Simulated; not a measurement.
# C2H5MgSi: results and run times by method

C2H5MgSi has 9 atoms, and is taken here with a charge of +1 and with spin multiplicity 1. A run at the CCSD(T)/def2-TZVP level (161 basis functions) finished in 39 s, on 2 threads of an Arm Neoverse V2.

Neighbour distances include: Mg–Si 2.66 Å, Si–C 1.84 Å, C–C 1.34 Å, Si–H 1.49 Å. Single points, computed with an electronic-structure code. Hardware for each run: 2 threads of an Arm Neoverse V2.

| Method | Basis | Energy (hartree) | Correlation energy (hartree) | HOMO–LUMO gap (eV) | Wall time | Notes |
| --- | --- | --- | --- | --- | --- | --- |
| PBE0 | def2-TZVPD (197 functions) | −568.21169 | – | 3.68 | 5.7 s | also forces |
| CCSD(T) | def2-TZVP (161 functions) | −567.64241 | −0.68112 | – | 39 s | 8 frozen orbitals |

No ratio is drawn from the two times, since the runs differ in settings.

Another geometry was used too. Neighbour distances include: Mg–Si 2.46 Å, Si–C 1.90 Å, C–C 1.32 Å, Si–H 1.49 Å. Single point, computed with an electronic-structure code. Settings: def2-SVP (89 functions); no search from other starts. r²SCAN-D4 took 1.8 s on 2 threads of an Arm Neoverse V2. Result: energy −568.16290 hartree.

The CCSD(T)/def2-TZVP run was launched with `dft run input.yaml --threads 2 --pin off --max-ram 4350MiB --events-out events.jsonl --progress --plain --runs-dir runs`.

Times are wall-clock times, each measured once on a shared host, where other jobs can slow it. The program was a development build of December 2026, and later builds may differ in speed. Unless noted, its times include a search for a lower state from other starts. Results belong to these settings; their convergence is not shown here.
